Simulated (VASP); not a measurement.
# Sc at 2 levels of theory: results, times and hardware

The system is a crystal of composition Sc. A run at the r²SCAN level (2 atoms, 6×6×6 k mesh) needed 2.1 min in VASP, with 1 MPI rank on an AMD EPYC (Zen 5). Every run below took under five minutes.

Cell: 2 atoms, space group I4_1/amd, edges of 4.344 Å, angles of 97.4°, 97.4° and 137.8°, 25.68 Å³ per atom. Single points with forces and stress, run with VASP 6.6.1. Settings: a 6×6×6 k mesh; no spin polarisation.
- PBEsol (plane waves to 500 eV with PAW (Sc_sv)): 16 s with 1 MPI rank on an Intel Xeon; no gap, pressure −3.6 GPa
- r²SCAN (plane waves to 550 eV with PAW (Sc_sv); also fields on a grid): 2.1 min with 1 MPI rank on an AMD EPYC (Zen 5); no gap, pressure −2.0 GPa

No ratio is drawn from the two times, since the runs differ in hardware and settings. The time of r²SCAN includes a first step with PBE, which took 29 s.

Each step of the r²SCAN run was launched with `mpirun -np 1 vasp_std > vasp.out`.

Times are wall-clock times, each measured once on a shared host, where other jobs can slow it. The results hold for the settings shown, and need not be converged.
